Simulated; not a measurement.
CH3ClGeO at 11 levels of theory: results, times and hardware

CH3ClGeO has 7 atoms, and is taken here as neutral and with spin multiplicity 1. A run at the CCSD(T)/def2-SVP level (93 basis functions) needed 8.4 s, on 1 thread of an Arm Neoverse V2. Every run below took under a minute.

Neighbour distances include: Ge–Cl 2.14 Å, Ge–O 1.75 Å, Ge–C 1.75 Å, O–H 0.96 Å. Single points, computed with an electronic-structure code. Settings: def2-SVP (93 functions). Each run used 1 thread of an Arm Neoverse V2.

Method     Energy (hartree)  Correlation energy (hartree)  Wall time  Notes
BLYP       −2651.86076       –                             1.9 s
PBE        −2651.21135       –                             1.7 s
r²SCAN     −2651.75202       –                             4.8 s
HF         −2648.84055       –                             1.0 s
CAM-B3LYP  −2651.92419       –                             3.0 s
PBE0-D4    −2651.30984       –                             2.5 s
ωB97M-V    −2651.66497       –                             11 s
B2PLYP     −2651.21102       –                             4.5 s      16 frozen orbitals
MP2        −2649.52346       −0.68291                      1.4 s      16 frozen orbitals
RPA@PBE    −2649.82957       −1.03925                      3.6 s      16 frozen orbitals
CCSD(T)    −2649.56572       −0.72517                      8.4 s      16 frozen orbitals

On like hardware and at like settings, ωB97M-V took about 6.7 times as long as PBE, MP2 about 0.82 times and RPA@PBE about 2.1 times. A ratio under one can come from fewer iterations or a quieter host. No ratio to PBE is drawn for B2PLYP or CCSD(T), since the runs differ in settings. MP2 gives 94 % of the correlation energy of CCSD(T).

The CCSD(T) run was launched with:
    dft run job.yaml --threads 1 --pin off --max-ram 3480MiB --events-out events.jsonl --progress --plain --runs-dir runs

Each time is the wall time of a single run on a host shared with other jobs, which makes it rough. The times of the program are those of a development build of December 2026. Unless noted, its times include a search for a lower state from other starts. The results hold for the settings shown, and need not be converged.
